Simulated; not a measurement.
# CH7BSi at 3 levels of theory: results, times and hardware

CH7BSi (SMILES C[BH2-][SiH2+]) has 10 atoms, and is taken here as neutral and with spin multiplicity 1. A geometry optimisation at the PBE0-D4/def2-TZVP level (141 basis functions) finished in 60 s, on 2 threads of an Arm Neoverse V1. Every run below took under five minutes.

Neighbour distances include: B–Si 1.94 Å, B–C 1.66 Å, Si–H 1.48 Å, C–H 1.09 Å. Single points, run with an electronic-structure code. Hardware for each run: 1 thread of an AMD EPYC (Zen 3).

| Method | Basis | Energy (hartree) | Wall time | Notes |
| --- | --- | --- | --- | --- |
| r²SCAN-D4 | def2-SVP (81 functions) | −356.35859 | 4.8 s | no search from other starts |
| HF | STO-3G (26 functions) | −351.37673 | 0.62 s |  |

No ratio is drawn from the two times, since the runs differ in settings.

Neighbour distances at the start include: B–Si 1.94 Å, B–C 1.69 Å, Si–H 1.52 to 1.53 Å, C–H 1.04 to 1.11 Å. Geometry optimisation, run with an electronic-structure code. Settings: def2-TZVP (141 functions). PBE0-D4 took 60 s on 2 threads of an Arm Neoverse V1. Result: energy −356.42175 hartree, dipole 2.39 D.

The PBE0-D4/def2-TZVP run was launched with `dft run in.yaml --threads 2 --pin off --events-out ev --progress --plain --max-ram 4352MiB`.

Each time is the wall time of a single run on a shared host, where other jobs can slow it. The program was a development build of December 2026, and later builds may differ in speed. Unless noted, its times include a search for a lower state from other starts. Results belong to these settings; their convergence is not shown here.
